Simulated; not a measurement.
# The cost of calculations on CFSi

CFSi (SMILES [C-]#[Si]F) has 3 atoms, and is taken here with a charge of −1 and with spin multiplicity 1. A run at the CCSD(T)/def2-TZVPPD level (125 basis functions) finished in 66 s, on 1 thread of an Intel Xeon at 2.5 GHz (Skylake/Cascade Lake). Every run below took under five minutes.

Neighbour distances: Si–F 1.72 Å, Si–C 1.73 Å. Single points, computed with an electronic-structure code. Each one ran with 1 thread of an Intel Xeon at 2.5 GHz (Skylake/Cascade Lake).
- PBE0 (def2-TZVPD, 120 functions; also forces): 5.4 s; energy −427.13427 hartree, HOMO–LUMO gap 2.59 eV
- CCSD(T) (def2-TZVPPD, 125 functions; 7 frozen orbitals): 66 s; energy −426.73705 hartree, correlation energy −0.56046 hartree

No ratio is drawn from the two times, since the runs differ in settings. The T1 diagnostic reaches 0.078, so coupled cluster is less dependable here than usual. A busy host probably lengthened the run of CCSD(T)/def2-TZVPPD.

Another geometry was used too. Neighbour distances: Si–F 1.76 Å, Si–C 1.67 Å. Single point, run with an electronic-structure code. Settings: def2-SVPD (67 functions); no search from other starts. r²SCAN-D4 took 6.8 s on 1 thread of an Intel Xeon at 2.5 GHz (Skylake/Cascade Lake). Result: energy −427.05181 hartree.

A busy host probably lengthened the run of r²SCAN-D4.

The CCSD(T)/def2-TZVPPD run was launched with `dft run input.yaml --threads 1 --pin off --max-ram 2610MiB --events-out events.jsonl --progress --plain --runs-dir runs`.

Times are wall-clock times, each measured once on a shared host, where other jobs can slow it. The program was a development build of December 2026, and later builds may differ in speed. Unless noted, its times include a search for a lower state from other starts. Results belong to these settings; their convergence is not shown here.
